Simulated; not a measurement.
# The cost of calculations on C5H11FO

C5H11FO (SMILES CC(O)CCCF) has 18 atoms, and is taken here as neutral and with spin multiplicity 1. A run at the CCSD(T)/def2-SVP level (153 basis functions) took 38 s, on 4 threads of an Arm Neoverse V2. Every run below took under a minute.

Neighbour distances include: C–F 1.40 Å, C–O 1.42 Å, C–C 1.52 to 1.54 Å, O–H 0.97 Å. Single points, run with an electronic-structure code. Hardware for each run: 4 threads of an Arm Neoverse V2.
- MP2 (def2-TZVPP, 371 functions; 7 frozen orbitals): 8.1 s; energy −371.55308 hartree, correlation energy −1.36413 hartree
- CCSD(T) (def2-SVP, 153 functions; 7 frozen orbitals): 38 s; energy −370.95159 hartree, correlation energy −1.19103 hartree

No cost ratio is given, since the runs differ in settings.

Another geometry was used too. Neighbour distances include: C–F 1.38 Å, C–O 1.42 Å, C–C 1.52 to 1.53 Å, O–H 0.96 Å. Single point, run with an electronic-structure code. Settings: def2-SVP (153 functions); no search from other starts. r²SCAN-D4 took 1.8 s on 4 threads of an Arm Neoverse V2. Result: energy −371.73145 hartree.

The CCSD(T)/def2-SVP run was launched with `dft run input.yaml --threads 4 --pin off --max-ram 7830MiB --events-out events.jsonl --progress --plain --runs-dir runs`.

Each time is the wall time of a single run on a shared host, where other jobs can slow it. The program was a development build of December 2026, and later builds may differ in speed. Unless noted, its times include a search for a lower state from other starts. Results belong to these settings; their convergence is not shown here.
